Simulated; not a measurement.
# The cost of calculations on C9H16

C9H16 has 25 atoms, and is taken here with a charge of +1 and with spin multiplicity 2. A run at the PBE0-DH/6-31++G** level (258 basis functions) finished in 84 s, on 4 threads of an AMD EPYC 7R13 (Zen 3). Every run below took under five minutes.

Neighbour distances: C–C 1.10 to 1.41 Å, C–H 0.98 to 1.01 Å. The geometry need not be a minimum. Single point with forces, computed with an electronic-structure code. Settings: 6-31++G** (258 functions); unrestricted. B3LYP5 took 2.1 min on 4 threads of an AMD EPYC 7R13 (Zen 3). Result: energy −351.73960 hartree.

Another geometry was used too. Neighbour distances: C–C 1.22 to 1.66 Å, C–H 0.99 to 1.33 Å. No bond of normal length joins its 5 pieces, which come within 1.41 Å. The geometry need not be a minimum. Single point, run with an electronic-structure code. Settings: 6-31++G** (258 functions); unrestricted. PBE0-DH (9 frozen orbitals) took 84 s on 4 threads of an AMD EPYC 7R13 (Zen 3). Result: energy −351.23262 hartree.

The PBE0-DH run was launched with `dft run in.yaml --threads 4 --pin off --events-out ev --progress --plain --max-ram 66560MiB --backend cpu`.

Times are wall-clock times, each measured once on a host shared with other jobs, which makes it rough. The program was a development build of December 2026, and later builds may differ in speed. Unless noted, its times include a search for a lower state from other starts. The results hold for the settings shown, and need not be converged.
